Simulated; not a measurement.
# How long does r²SCAN take for CH5Cl2FGeSi?

CH5Cl2FGeSi (SMILES C[SiH2][Ge]([F])([Cl])[Cl]) has 11 atoms, and is taken here as neutral and with spin multiplicity 1. A run at the r²SCAN-D4/def2-SVP level (139 basis functions) needed 1.9 s, on 2 threads of an AMD EPYC 9R45 (Zen 5). Every run below took under ten seconds.

Neighbour distances include: Ge–Cl 2.15 Å, Ge–Si 2.44 Å, Ge–F 1.83 Å, Si–C 1.89 Å. Single points, computed with an electronic-structure code. Each run used 2 threads of an AMD EPYC 9R45 (Zen 5).
- r²SCAN-D4 (def2-SVP, 139 functions; no search from other starts): 1.9 s; energy −3427.09255 hartree
- HF (STO-3G, 60 functions): 0.40 s; energy −3385.04027 hartree

No cost ratio is given, since the runs differ in settings.

The r²SCAN-D4/def2-SVP run was launched with `dft run input.yaml --threads 2 --pin off --max-ram 4350MiB --events-out events.jsonl --progress --plain --runs-dir runs`.

Times are wall-clock times, each measured once on a shared host, where other jobs can slow it. The times of the program are those of a development build of December 2026. Unless noted, its times include a search for a lower state from other starts. The results hold for the settings shown, and need not be converged.
